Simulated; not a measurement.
# Timings for SrI2: PBE and r²SCAN

The system is a crystal of composition SrI2. A run at the r²SCAN level (6 atoms, 6×6×2 k mesh) needed 14 s, on 2 threads of an Arm Neoverse V2.

Cell: 6 atoms, space group P6_3/mmc, edges of 4.547, 4.547 and 14.869 Å, angles of 90°, 90° and 120°, 44.38 Å³ per atom. Single points with forces, stress and bands on a path, run with an electronic-structure code. Settings: a 6×6×2 k mesh; no spin polarisation. Hardware for each run: 2 threads of an Arm Neoverse V2.

| Method | Basis | Gap (eV) | Pressure (GPa) | Largest force (eV/Å) | Wall time |
| --- | --- | --- | --- | --- | --- |
| PBE | PAW, 420 eV | 3.05 | 0.9 | 0.025 | 5.9 s |
| r²SCAN | PAW, 500 eV | 3.41 | 0.6 | 0.014 | 14 s |

No ratio is drawn from the two times, since the runs differ in settings.

Starting cell: 6 atoms, space group P6_3/mmc, edges of 4.518, 4.518 and 15.059 Å, angles of 90°, 90° and 120°, 44.37 Å³ per atom. Relaxation of cell and atoms, run with an electronic-structure code. Further output: fields on a grid. Settings: plane waves to 500 eV with PAW; a 6×6×2 k mesh; no spin polarisation. r²SCAN+rVV10 took 40 s on 2 threads of an AMD EPYC 9R45 (Zen 5). Result: relaxed volume 44.39 Å³/atom, gap 3.35 eV.

The r²SCAN run was launched with `dft run input.yaml --threads 2 --pin off --max-ram 3686MiB --backend cpu --events-out ev --progress --plain --runs-dir out`.

Each time is the wall time of a single run on a shared host, where other jobs can slow it. The times of the program are those of a development build of December 2026. Gaps are read on the k mesh, which can miss the band edges. Results belong to these settings; their convergence is not shown here.
